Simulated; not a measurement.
# How long does CCSD(T) take for C3H5FTe?

C3H5FTe (SMILES FC1CC[Te]1) has 10 atoms, and is taken here as neutral and with spin multiplicity 1. A run at the CCSD(T)/def2-TZVPP level (244 basis functions) finished in 4.0 min, on 4 threads of an Arm Neoverse V1. Every run below took under five minutes.

Neighbour distances: C–Te 2.17 Å, C–F 1.37 Å, C–C 1.52 to 1.53 Å, C–H 1.09 to 1.10 Å. Single points, run with an electronic-structure code. Settings: core potential. Each one ran with 4 threads of an Arm Neoverse V1.

| Method | Basis | Energy (hartree) | Correlation energy (hartree) | HOMO–LUMO gap (eV) | Dipole (D) | Wall time | Notes |
| --- | --- | --- | --- | --- | --- | --- | --- |
| BLYP-D4 | def2-TZVPP (244 functions) | −485.15064 | – | 2.71 | – | 2.1 s |  |
| revPBE-D4 | def2-TZVPP (244 functions) | −485.25817 | – | 2.80 | – | 2.1 s |  |
| B97M-V | def2-TZVPP (244 functions) | −485.20837 | – | 3.17 | – | 10 s |  |
| r²SCAN-D4 | def2-TZVPP (244 functions) | −485.24634 | – | 3.13 | 1.99 | 5.0 s | also forces |
| HSE06-D4 | def2-TZVPP (244 functions) | −485.02099 | – | 3.86 | – | 3.4 s |  |
| LC-ωPBE | def2-TZVPP (244 functions) | −485.15494 | – | 9.30 | – | 2.7 s |  |
| PBE0-D4 | def2-TZVPP (244 functions) | −485.03407 | – | 4.62 | – | 3.0 s |  |
| PBE-QIDH | def2-TZVPP (244 functions) | −484.83381 | – | – | – | 6.5 s | 8 frozen orbitals |
| MP2 | def2-QZVPP (460 functions) | −484.45083 | −1.43931 | – | – | 24 s | 8 frozen orbitals |
| RPA@PBE | def2-TZVPP (244 functions) | −484.73581 | −1.79359 | – | – | 6.5 s | 8 frozen orbitals |
| CCSD(T) | def2-TZVPP (244 functions) | −484.26551 | −1.26544 | – | – | 4.0 min | 8 frozen orbitals |

At the same numerical settings on the same kind of machine, PBE-QIDH/def2-TZVPP took about 3.1 times as long as BLYP-D4/def2-TZVPP, RPA@PBE/def2-TZVPP about 3.1 times and CCSD(T)/def2-TZVPP about 110 times. No ratio to BLYP-D4/def2-TZVPP is drawn for r²SCAN-D4/def2-TZVPP or MP2/def2-QZVPP, since the runs differ in settings.

Each time is the wall time of a single run on a shared host, where other jobs can slow it. The program was a development build of December 2026, and later builds may differ in speed. Unless noted, its times include a search for a lower state from other starts. The results hold for the settings shown, and need not be converged.
